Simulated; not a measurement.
How long does CCSD(T) take for C2H4BBr?

C2H4BBr (SMILES BC(=C)Br) has 8 atoms, and is taken here as neutral and with spin multiplicity 1. A run at the CCSD(T)/def2-TZVPP level (197 basis functions) finished in 2.1 min, on 2 threads of an Arm Neoverse V1. Every run below took under five minutes.

Neighbour distances include: C–Br 1.90 Å, C–C 1.34 Å, B–C 1.54 Å, C–H 1.08 to 1.09 Å. Single points, computed with an electronic-structure code. Hardware for each run: 2 threads of an Arm Neoverse V1.

Method     Basis                       Energy (hartree)  Correlation energy (hartree)  HOMO–LUMO gap (eV)  Dipole (D)  Wall time  Notes
BLYP-D4    def2-TZVPP (197 functions)  −2677.60395       –                             3.06                –           3.2 s
revPBE-D4  def2-TZVPP (197 functions)  −2677.38242       –                             3.11                –           2.9 s
B97M-V     def2-TZVPP (197 functions)  −2677.16604       –                             3.57                –           14 s
r²SCAN-D4  def2-TZVPP (197 functions)  −2677.53228       –                             3.52                1.83        7.5 s      also forces
BHLYP-D4   def2-TZVPP (197 functions)  −2677.55330       –                             7.14                –           4.4 s
HSE06-D4   def2-TZVPP (197 functions)  −2677.18249       –                             4.35                –           4.4 s
PBE0-D4    def2-TZVPP (197 functions)  −2677.18499       –                             5.12                –           4.0 s
PBE-QIDH   def2-TZVPP (197 functions)  −2676.85355       –                             –                   –           9.0 s      12 frozen orbitals
MP2        def2-QZVPP (380 functions)  −2676.25629       −1.03928                      –                   –           30 s       12 frozen orbitals
RPA@PBE    def2-TZVPP (197 functions)  −2676.24712       −1.12865                      –                   –           7.5 s      12 frozen orbitals
CCSD(T)    def2-TZVPP (197 functions)  −2675.92033       −0.75726                      –                   –           2.1 min    12 frozen orbitals

With matching settings and hardware, PBE-QIDH/def2-TZVPP took about 2.9 times as long as BLYP-D4/def2-TZVPP, RPA@PBE/def2-TZVPP about 2.4 times and CCSD(T)/def2-TZVPP about 40 times. No ratio to BLYP-D4/def2-TZVPP is drawn for r²SCAN-D4/def2-TZVPP or MP2/def2-QZVPP, since the runs differ in settings.

The CCSD(T)/def2-TZVPP run was launched with:
    dft run in.yaml --threads 2 --pin off --events-out ev --progress --plain --max-ram 4352MiB

Each time is the wall time of a single run on a host shared with other jobs, which makes it rough. The times of the program are those of a development build of December 2026. Unless noted, its times include a search for a lower state from other starts. The results hold for the settings shown, and need not be converged.
